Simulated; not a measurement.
The cost of calculations on C2H4GeO

C2H4GeO (SMILES C#[C][GeH2][OH]) has 8 atoms, and is taken here as neutral and with spin multiplicity 1. A run at the CCSD(T)/def2-TZVPP level (197 basis functions) needed 2.1 min, on 2 threads of an Arm Neoverse V1. Every run below took under five minutes.

Neighbour distances include: Ge–O 1.78 Å, Ge–C 1.89 Å, C–C 1.20 Å, Ge–H 1.54 Å. Single points, computed with an electronic-structure code. Each run used 2 threads of an Arm Neoverse V1.

Method      Basis                       Energy (hartree)  Correlation energy (hartree)  HOMO–LUMO gap (eV)  Dipole (D)  Wall time  Notes
LDA         def2-TZVPP (197 functions)  −2226.41902       –                             5.36                –           1.5 s
BLYP-D4     def2-TZVPP (197 functions)  −2230.88257       –                             5.48                –           2.7 s
B97M-V      def2-TZVPP (197 functions)  −2230.45022       –                             6.09                –           11 s
r²SCAN-D4   def2-TZVPP (197 functions)  −2230.76363       –                             6.09                1.24        6.5 s      also forces
HF          6-31G* (82 functions)       −2245.42203       –                             –                   1.67        1.1 s      scalar-relativistic; also forces
HSE06-D4    def2-TZVPP (197 functions)  −2230.41059       –                             6.96                –           3.9 s
PBE0-D4     def2-TZVPP (197 functions)  −2230.41828       –                             7.74                –           3.6 s
r²SCANh-D4  def2-TZVPP (197 functions)  −2230.74656       –                             6.91                –           6.0 s
PBE-QIDH    def2-TZVPP (197 functions)  −2230.06801       –                             –                   –           7.0 s      12 frozen orbitals
MP2         def2-QZVPP (380 functions)  −2229.46898       −1.10069                      –                   –           28 s       12 frozen orbitals
RPA@PBE     def2-TZVPP (197 functions)  −2229.51290       −1.25215                      –                   –           6.0 s      12 frozen orbitals
CCSD(T)     def2-TZVPP (197 functions)  −2229.16810       −0.84879                      –                   –           2.1 min    12 frozen orbitals

With matching settings and hardware, PBE-QIDH/def2-TZVPP took about 4.7 times as long as LDA/def2-TZVPP, RPA@PBE/def2-TZVPP about 4.0 times and CCSD(T)/def2-TZVPP about 85 times. No ratio to LDA/def2-TZVPP is drawn for r²SCAN-D4/def2-TZVPP or MP2/def2-QZVPP, since the runs differ in settings.

The CCSD(T)/def2-TZVPP run was launched with:
    dft run in.yaml --threads 2 --pin off --events-out ev --progress --plain --max-ram 4352MiB

Times are wall-clock times, each measured once on a host shared with other jobs, which makes it rough. The times of the program are those of a development build of December 2026. Unless noted, its times include a search for a lower state from other starts. Results belong to these settings; their convergence is not shown here.
